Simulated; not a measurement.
# How long does CCSD(T) take for CH3N?

CH3N has 5 atoms, and is taken here with a charge of −1 and with spin multiplicity 2. A run at the CCSD(T)/def2-SVPD level (64 basis functions) needed 3.3 s, on 1 thread of an Intel Xeon Platinum 8488C (Sapphire Rapids). Every run below took under ten seconds.

Neighbour distances: C–N 1.46 Å, N–H 1.02 to 1.04 Å, C–H 1.12 Å. Single points, run with an electronic-structure code. Settings: unrestricted. Each run used 1 thread of an Intel Xeon Platinum 8488C (Sapphire Rapids).

| Method | Basis | Energy (hartree) | Correlation energy (hartree) | Wall time | Notes |
| --- | --- | --- | --- | --- | --- |
| PBE0 | def2-TZVPD (101 functions) | −94.44881 | – | 2.2 s | also forces |
| MP2 | def2-TZVPPD (125 functions) | −94.33254 | −0.38323 | 4.8 s | 2 frozen orbitals |
| CCSD(T) | def2-SVPD (64 functions) | −94.20153 | −0.36019 | 3.3 s | 2 frozen orbitals |

No ratio to PBE0/def2-TZVPD is drawn for MP2/def2-TZVPPD or CCSD(T)/def2-SVPD, since the runs differ in settings. The highest filled level lies above zero in at least one run, where the extra charge is then held only by the finite basis.

Another geometry was used too. Neighbour distances: C–N 1.52 Å, N–H 1.03 Å, C–H 1.21 Å. Single point, run with an electronic-structure code. Settings: def2-SVPD (64 functions); unrestricted; no search from other starts. r²SCAN-D4 took 1.1 s on 1 thread of an Intel Xeon Platinum 8488C (Sapphire Rapids). Result: energy −94.39736 hartree.

The CCSD(T)/def2-SVPD run was launched with `dft run input.yaml --threads 1 --pin off --max-ram 2610MiB --events-out events.jsonl --progress --plain --runs-dir runs`.

Times are wall-clock times, each measured once on a shared host, where other jobs can slow it. The program was a development build of December 2026, and later builds may differ in speed. Unless noted, its times include a search for a lower state from other starts. Results belong to these settings; their convergence is not shown here.
